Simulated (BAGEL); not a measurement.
# What HF and B3LYP cost for GaNH4F2

GaNH4F2 (SMILES [NH3+][GaH-]([F])[F]) has 8 atoms, and is taken here as neutral and with spin multiplicity 1. A run at the B3LYP/6-31G* level (82 basis functions) needed 12 s in BAGEL, on 1 thread of an AMD EPYC 7R43 (Zen 3).

Neighbour distances: Ga–F 1.75 Å, Ga–N 2.16 Å, Ga–H 1.49 Å, N–H 1.02 Å. Single points, run with BAGEL 1.2.2. Settings: 6-31G* (82 functions); density fitting with qzvpp-jkfit. Each run used 1 thread of an AMD EPYC 7R43 (Zen 3).

| Method | Energy (hartree) | HOMO–LUMO gap (eV) | Dipole (D) | Wall time |
| --- | --- | --- | --- | --- |
| HF | −2178.72641 | 15.55 | 5.61 | 2.7 s |
| B3LYP | −2181.56393 | 8.34 | 5.46 | 12 s |
| PBE0 | −2181.00598 | 8.98 | 5.48 | 12 s |

No ratio to HF is drawn for B3LYP or PBE0, because of a very short run.

The B3LYP run was launched with `BAGEL_NUM_THREADS=1 BAGEL job.json > job.out`.

Each time is the wall time of a single run on a shared host, where other jobs can slow it. Results belong to these settings; their convergence is not shown here.
